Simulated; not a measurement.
# The cost of calculations on C5H10O

C5H10O (SMILES CC1(C)CCO1) has 16 atoms, and is taken here as neutral and with spin multiplicity 1. A run at the CCSD(T)/def2-SVP level (134 basis functions) took 57 s, on 2 threads of an Intel Xeon at 2.5 GHz (Skylake/Cascade Lake).

Neighbour distances: C–O 1.42 to 1.44 Å, C–C 1.51 to 1.54 Å, C–H 1.10 Å. Single points, run with an electronic-structure code. Each run used 2 threads of an Intel Xeon at 2.5 GHz (Skylake/Cascade Lake).

| Method | Basis | Energy (hartree) | Correlation energy (hartree) | Wall time | Notes |
| --- | --- | --- | --- | --- | --- |
| MP2 | def2-TZVPP (326 functions) | −271.19101 | −1.09548 | 29 s | 6 frozen orbitals |
| CCSD(T) | def2-SVP (134 functions) | −270.77630 | −0.98422 | 57 s | 6 frozen orbitals |

No ratio is drawn from the two times, since the runs differ in settings.

Another geometry was used too. Neighbour distances: C–O 1.43 to 1.45 Å, C–C 1.52 to 1.54 Å, C–H 1.09 Å. Single point, computed with an electronic-structure code. Settings: def2-SVP (134 functions); no search from other starts. r²SCAN-D4 took 3.6 s on 2 threads of an Intel Xeon at 2.5 GHz (Skylake/Cascade Lake). Result: energy −271.38124 hartree, HOMO–LUMO gap 7.17 eV.

The CCSD(T)/def2-SVP run was launched with `dft run input.yaml --threads 2 --pin off --max-ram 5220MiB --events-out events.jsonl --progress --plain --runs-dir runs`.

Times are wall-clock times, each measured once on a shared host, where other jobs can slow it. The times of the program are those of a development build of December 2026. Unless noted, its times include a search for a lower state from other starts. Results belong to these settings; their convergence is not shown here.
